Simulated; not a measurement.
# Timings for InH: PBE, full CI and more

InH has 2 atoms, and is taken here with a charge of +1 and with spin multiplicity 2. A run at the full CI/def2-TZVPP level (64 basis functions) took 2.7 s, on 1 thread of an Arm Neoverse V1. Every run below took under a minute.

Neighbour distances: In–H 1.85 Å. Single points, run with an electronic-structure code. Settings: def2-TZVPP (64 functions); core potential. Each run used 1 thread of an Arm Neoverse V1.

| Method | Energy (hartree) | Correlation energy (hartree) | Wall time | Notes |
| --- | --- | --- | --- | --- |
| PBE | −190.42251 | – | 1.1 s | unrestricted |
| revPBE | −190.48058 | – | 1.2 s | unrestricted |
| r²SCAN | −190.49027 | – | 2.9 s | unrestricted |
| HF | −189.52060 | – | 0.36 s | unrestricted |
| B3LYP | −190.49303 | – | 1.5 s | unrestricted |
| PBE0 | −190.42038 | – | 1.2 s | unrestricted |
| ωB97M-V | −190.36096 | – | 5.0 s | unrestricted |
| B2PLYP | −190.14034 | – | 2.0 s | 9 frozen orbitals; unrestricted |
| RPA@PBE | −189.59381 | −0.09162 | 1.8 s | 9 frozen orbitals; unrestricted |
| CCSD(T) | −189.56250 | −0.04189 | 1.4 s | 9 frozen orbitals; unrestricted |
| CCSDT | −189.56267 | −0.04206 | 10 s | 9 frozen orbitals; unrestricted |
| full CI | −189.56183 | – | 2.7 s | 9 frozen orbitals; restricted open-shell |

No ratio to PBE is drawn for the higher levels, because of different settings or searches for a lower state. CCSDT lies 0.17 millihartree below CCSD(T).

The full CI run was launched with `dft run in.yaml --threads 1 --pin off --events-out ev --progress --plain --max-ram 2393MiB`.

Each time is the wall time of a single run on a shared host, where other jobs can slow it. The times of the program are those of a development build of December 2026. Unless noted, its times include a search for a lower state from other starts. The results hold for the settings shown, and need not be converged.
